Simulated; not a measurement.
# How long does CCSD(T) take for CH2NSe?

CH2NSe has 5 atoms, and is taken here as neutral and with spin multiplicity 2. A run at the CCSD(T)/def2-TZVPP level (138 basis functions) took 65 s, on 4 threads of a virtual AMD Turin.

Neighbour distances: C–N 1.16 Å, Se–H 1.47 Å. No bond of normal length joins H2Se and CN, which come within 4.71 Å. The geometry need not be a minimum. Single points, computed with an electronic-structure code. Settings: unrestricted. Each one ran with 4 threads of a virtual AMD Turin.

| Method | Basis | Energy (hartree) | Correlation energy (hartree) | Wall time | Notes |
| --- | --- | --- | --- | --- | --- |
| LDA | def2-TZVPP (138 functions) | −2491.25448 | – | 2.6 s |  |
| PBE-D4 | def2-TZVPP (138 functions) | −2495.03203 | – | 4.1 s |  |
| B97M-V | def2-TZVPP (138 functions) | −2495.05240 | – | 9.5 s |  |
| r²SCAN-D4 | def2-TZVPP (138 functions) | −2495.43539 | – | 7.0 s |  |
| HF | STO-3G (30 functions) | −2465.71028 | – | 0.56 s |  |
| B3LYP-D4 | def2-TZVPP (138 functions) | −2495.54157 | – | 4.8 s |  |
| PBE0-D4 | def2-TZVPP (138 functions) | −2495.09735 | – | 6.0 s |  |
| ωB97M-V | def2-TZVPP (138 functions) | −2495.32411 | – | 14 s |  |
| B2PLYP | def2-TZVPP (138 functions) | −2495.04979 | – | 4.9 s | 11 frozen orbitals |
| MP2 | def2-QZVPP (263 functions) | −2494.18014 | −0.88580 | 96 s | 11 frozen orbitals |
| RPA@PBE | def2-TZVPP (138 functions) | −2494.16278 | −1.00815 | 6.0 s | 11 frozen orbitals |
| CCSD(T) | def2-TZVPP (138 functions) | −2493.88250 | −0.63966 | 65 s | 11 frozen orbitals |

No ratio to PBE-D4/def2-TZVPP is drawn for the higher levels, because of different settings or searches for a lower state. ⟨S²⟩ of the unrestricted determinant reaches 1.22, against 0.75 for a pure spin state. The T1 diagnostic reaches 0.050, so coupled cluster is less dependable here than usual.

The CCSD(T)/def2-TZVPP run was launched with `dft run in.yaml --threads 4 --pin off --events-out ev --progress --plain --max-ram 9574MiB`.

Times are wall-clock times, each measured once on a shared host, where other jobs can slow it. The times of the program are those of a development build of December 2026. Unless noted, its times include a search for a lower state from other starts. The results hold for the settings shown, and need not be converged.
